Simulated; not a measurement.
# Timings for CH5NSn: HSE06 and PBE0

CH5NSn has 8 atoms, and is taken here with a charge of −1 and with spin multiplicity 2. A run at the PBE0/ANO-RCC-VTZP level (198 basis functions) needed 14 s, on 2 threads of an AMD EPYC 7R32. Every run below took under a minute.

Neighbour distances: C–N 1.62 Å, N–H 1.27 Å. No bond of normal length joins its 6 pieces, which come within 1.36 Å. The geometry need not be a minimum. Single point with forces, computed with an electronic-structure code. Settings: def2-SVP (79 functions); unrestricted; core potential. HSE06 took 3.9 s on 2 threads of an AMD EPYC 7R32. Result: energy −309.73216 hartree.

Another geometry was used too. Neighbour distances include: Sn–N 2.58 Å, Sn–C 2.42 Å, C–N 1.41 Å, Sn–H 1.77 to 1.90 Å. The geometry need not be a minimum. Single point, computed with an electronic-structure code. Settings: ANO-RCC-VTZP (198 functions); unrestricted. PBE0 took 14 s on 2 threads of an AMD EPYC 7R32. Result: energy −6271.91346 hartree.

The PBE0/ANO-RCC-VTZP run was launched with `dft run in.yaml --threads 2 --pin off --events-out ev --progress --plain --max-ram 4352MiB`.

Times are wall-clock times, each measured once on a host shared with other jobs, which makes it rough. The program was a development build of December 2026, and later builds may differ in speed. Unless noted, its times include a search for a lower state from other starts. Results belong to these settings; their convergence is not shown here.
